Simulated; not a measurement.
# The cost of calculations on C3H5FO2S

C3H5FO2S (SMILES O=S1CCC(F)O1) has 12 atoms, and is taken here as neutral and with spin multiplicity 1. A run at the CCSD(T)/def2-SVP level (127 basis functions) needed 11 s, on 2 threads of an Intel Xeon 6975P-C (Granite Rapids). Every run below took under a minute.

Neighbour distances include: S–O 1.48 to 1.73 Å, C–S 1.86 Å, C–F 1.38 Å, C–O 1.39 Å. Single points, run with an electronic-structure code. Each one ran with 2 threads of an Intel Xeon 6975P-C (Granite Rapids).
- MP2 (def2-TZVPP, 298 functions; 11 frozen orbitals): 7.8 s; energy −764.73698 hartree, correlation energy −1.40722 hartree
- CCSD(T) (def2-SVP, 127 functions; 11 frozen orbitals): 11 s; energy −763.89900 hartree, correlation energy −1.18248 hartree

No cost ratio is given, since the runs differ in settings.

Another geometry was used too. Neighbour distances include: S–O 1.44 to 1.70 Å, C–S 1.87 Å, C–F 1.39 Å, C–O 1.36 Å. Single point, computed with an electronic-structure code. Settings: def2-SVP (127 functions); no search from other starts. r²SCAN-D4 took 1.4 s on 2 threads of an Intel Xeon 6975P-C (Granite Rapids). Result: energy −765.14827 hartree.

The CCSD(T)/def2-SVP run was launched with `dft run input.yaml --threads 2 --pin off --max-ram 4350MiB --events-out events.jsonl --progress --plain --runs-dir runs`.

Each time is the wall time of a single run on a host shared with other jobs, which makes it rough. The program was a development build of December 2026, and later builds may differ in speed. Unless noted, its times include a search for a lower state from other starts. The results hold for the settings shown, and need not be converged.
